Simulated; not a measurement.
# What r²SCAN and CCSD(T) cost for C4H8ClNO

C4H8ClNO (SMILES CC(CCl)C(N)=O) has 15 atoms, and is taken here as neutral and with spin multiplicity 1. A run at the CCSD(T)/def2-SVP level (142 basis functions) needed 31 s, on 4 threads of an Arm Neoverse V1. Every run below took under a minute.

Neighbour distances include: C–Cl 1.82 Å, C–O 1.23 Å, C–N 1.36 Å, C–C 1.53 to 1.55 Å. Single points, run with an electronic-structure code. Hardware for each run: 4 threads of an Arm Neoverse V1.

| Method | Basis | Energy (hartree) | Correlation energy (hartree) | Wall time | Notes |
| --- | --- | --- | --- | --- | --- |
| MP2 | def2-TZVPP (340 functions) | −746.39582 | −1.31031 | 9.3 s | 11 frozen orbitals |
| CCSD(T) | def2-SVP (142 functions) | −745.74108 | −1.13894 | 31 s | 11 frozen orbitals |

No cost ratio is given, since the runs differ in settings.

Another geometry was used too. Neighbour distances include: C–Cl 1.79 Å, C–O 1.21 Å, C–N 1.35 Å, C–C 1.53 Å. Single point, computed with an electronic-structure code. Settings: def2-SVP (142 functions); no search from other starts. r²SCAN-D4 took 2.2 s on 4 threads of an Arm Neoverse V1. Result: energy −746.89649 hartree.

The CCSD(T)/def2-SVP run was launched with `dft run input.yaml --threads 4 --pin off --max-ram 7830MiB --events-out events.jsonl --progress --plain --runs-dir runs`.

Each time is the wall time of a single run on a host shared with other jobs, which makes it rough. The program was a development build of December 2026, and later builds may differ in speed. Unless noted, its times include a search for a lower state from other starts. The results hold for the settings shown, and need not be converged.
